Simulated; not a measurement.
# Timings for C8H6O: r²SCAN, CCSD(T) and more

C8H6O (SMILES C#CC1=CC(C=O)=CC1) has 15 atoms, and is taken here as neutral and with spin multiplicity 1. A run at the CCSD(T)/def2-SVP level (156 basis functions) took 2.3 min, on 2 threads of an Arm Neoverse V1. Every run below took under five minutes.

Neighbour distances: C–O 1.21 Å, C–C 1.21 to 1.51 Å, C–H 1.07 to 1.12 Å. Single points, computed with an electronic-structure code. Hardware for each run: 2 threads of an Arm Neoverse V1.

| Method | Basis | Energy (hartree) | Correlation energy (hartree) | Wall time | Notes |
| --- | --- | --- | --- | --- | --- |
| MP2 | def2-TZVPP (363 functions) | −382.80677 | −1.46660 | 32 s | 9 frozen orbitals |
| CCSD(T) | def2-SVP (156 functions) | −382.21991 | −1.30775 | 2.3 min | 9 frozen orbitals |

No ratio is drawn from the two times, since the runs differ in settings.

Another geometry was used too. Neighbour distances: C–O 1.21 Å, C–C 1.20 to 1.50 Å, C–H 1.05 to 1.11 Å. Single point, run with an electronic-structure code. Settings: def2-SVP (156 functions); no search from other starts. r²SCAN-D4 took 4.8 s on 2 threads of an Arm Neoverse V1. Result: energy −383.07154 hartree, HOMO–LUMO gap 2.86 eV.

The CCSD(T)/def2-SVP run was launched with `dft run input.yaml --threads 2 --pin off --max-ram 5220MiB --events-out events.jsonl --progress --plain --runs-dir runs`.

Each time is the wall time of a single run on a host shared with other jobs, which makes it rough. The program was a development build of December 2026, and later builds may differ in speed. Unless noted, its times include a search for a lower state from other starts. The results hold for the settings shown, and need not be converged.
